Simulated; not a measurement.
InAl7P8: results and run times by method

The system is a periodic cell of composition InAl7P8. A run at the r²SCAN level (64 atoms, 1×1×1 shifted k mesh) took 6.8 s, on one NVIDIA H100 GPU and 4 threads of an AMD EPYC 7R13 (Zen 3). Every run below took under a minute.

Cell: 64 atoms, edges of 11.035 Å, angles of 90°, 21.00 Å³ per atom. Single point with forces, populations and analysis of states, run with an electronic-structure code. Settings: plane waves to 500 eV with PAW; a 1×1×1 shifted k mesh; no spin polarisation; symmetry off. r²SCAN took 6.8 s on one NVIDIA H100 GPU and 4 threads of an AMD EPYC 7R13 (Zen 3). Result: gap 2.53 eV, largest force 0.058 eV/Å.

Starting cell: 64 atoms, space group P1, edges of 11.038 Å, angles of 90°, 21.01 Å³ per atom. Relaxation of the atoms and part of the cell, run with an electronic-structure code. Further output: populations. Settings: plane waves to 420 eV with PAW; a 1×1×1 shifted k mesh; no spin polarisation; symmetry off. PBEsol took 14 s on one NVIDIA H100 GPU and 4 threads of an AMD EPYC 7R13 (Zen 3). Result: relaxed volume 21.00 Å³/atom, gap 2.06 eV.

The r²SCAN run was launched with:
    dft run in.yaml --threads 4 --pin off --max-ram 42750MiB --runs-dir r --events-out ev --progress --plain --backend cuda --devices 0, --max-vram 37GiB

Each time is the wall time of a single run on a shared host, where other jobs can slow it. Other jobs may have used the GPU too. The times of the program are those of a development build of December 2026. Gaps are read on the k mesh, which can miss the band edges. Results belong to these settings; their convergence is not shown here.
